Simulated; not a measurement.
# TiB2 at 2 levels of theory: results, times and hardware

The system is a crystal of composition TiB2. A run at the r²SCAN level (3 atoms, 12×12×12 k mesh) took 11 s, on 1 thread of an Arm Neoverse V1.

Starting cell: 3 atoms, space group R-3m, edges of 4.686 Å, angles of 33.6°, 9.33 Å³ per atom. Relaxation of cell and atoms, run with an electronic-structure code. Settings: plane waves to 420 eV with PAW; an 8×8×8 k mesh; no spin polarisation. PBE took 23 s on 1 thread of an Arm Neoverse V1. Result: relaxed volume 10.09 Å³/atom, no gap.

Another cell: 3 atoms, space group R-3m, edges of 4.257 Å, angles of 41.2°, 10.09 Å³ per atom. Single point with forces and stress, run with an electronic-structure code. Settings: plane waves to 500 eV with PAW; a 12×12×12 k mesh; no spin polarisation. r²SCAN took 11 s on 1 thread of an Arm Neoverse V1. Result: no gap, pressure −0.5 GPa, largest force 0.026 eV/Å.

The r²SCAN run was launched with `dft run input.yaml --threads 1 --pin off --max-ram 2560MiB --backend cpu --events-out ev --progress --plain --runs-dir out`.

Times are wall-clock times, each measured once on a shared host, where other jobs can slow it. The times of the program are those of a development build of December 2026. The results hold for the settings shown, and need not be converged.
